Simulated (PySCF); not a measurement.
# Timings for C6H10O: WP04 and B3LYP

C6H10O (SMILES COC1C=CCC1) has 17 atoms, and is taken here as neutral and with spin multiplicity 1. A run at the B3LYP/def2-SVP level (148 basis functions) took 6.0 s in PySCF, on 1 thread of an Intel Xeon 6975P-C (Granite Rapids). Every run below took under a minute.

Neighbour distances: C–O 1.40 to 1.42 Å, C–C 1.32 to 1.54 Å, C–H 1.08 to 1.11 Å. NMR calculation, run with PySCF 2.14.0 (with in-house routines). Settings: pcSseg-1 (169 functions); density fitting; continuum solvent, dimethylsulfoxide. WP04 took 15 s on 1 thread of an Intel Xeon 6975P-C (Granite Rapids). Result: mean C shielding 91.0 ppm, mean H shielding 28.37 ppm, HOMO–LUMO gap 6.64 eV.

The geometry is the same as above. Single point, run with PySCF 2.14.0 (with in-house routines). Settings: def2-SVP (148 functions); density fitting; continuum solvent, dimethylsulfoxide. B3LYP took 6.0 s on 1 thread of an Intel Xeon 6975P-C (Granite Rapids). Result: energy −309.62043 hartree, HOMO–LUMO gap 7.24 eV, dipole 1.48 D.

Each time is the wall time of a single run on a host shared with other jobs, which makes it rough. Results belong to these settings; their convergence is not shown here.
